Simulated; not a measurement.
# The cost of calculations on WS2

The system is a periodic cell of composition WS2. A run at the HSE06 level (24 atoms, 2×2×1 shifted k mesh) took 22 s, on one NVIDIA H100 GPU and 5 threads of an AMD EPYC 7R13 (Zen 3).

Cell: 24 atoms, space group P6_3/mmc, edges of 6.254, 6.254 and 12.165 Å, angles of 90°, 90° and 120°, 17.17 Å³ per atom. Single points with forces, computed with an electronic-structure code. Settings: plane waves to 420 eV with PAW (an earlier set); a 2×2×1 shifted k mesh; no spin polarisation.

| Method | Gap (eV) | Largest force (eV/Å) | Wall time | Hardware |
| --- | --- | --- | --- | --- |
| PBE | 1.47 | 0.003 | 3.0 s | 1 × NVIDIA H100 + 4 threads, AMD EPYC 7R13 (Zen 3) |
| HSE06 | 2.05 | 0.507 | 22 s | 1 × NVIDIA H100 + 5 threads, AMD EPYC 7R13 (Zen 3) |

No ratio is drawn from the two times, since the runs differ in hardware and settings. From PBE to HSE06 the gap goes from 1.47 to 2.05 eV.

Times are wall-clock times, each measured once on a host shared with other jobs, which makes it rough. Other jobs may have used the GPU too. The program was a development build of December 2026, and later builds may differ in speed. Gaps are read on the k mesh, which can miss the band edges. Results belong to these settings; their convergence is not shown here.
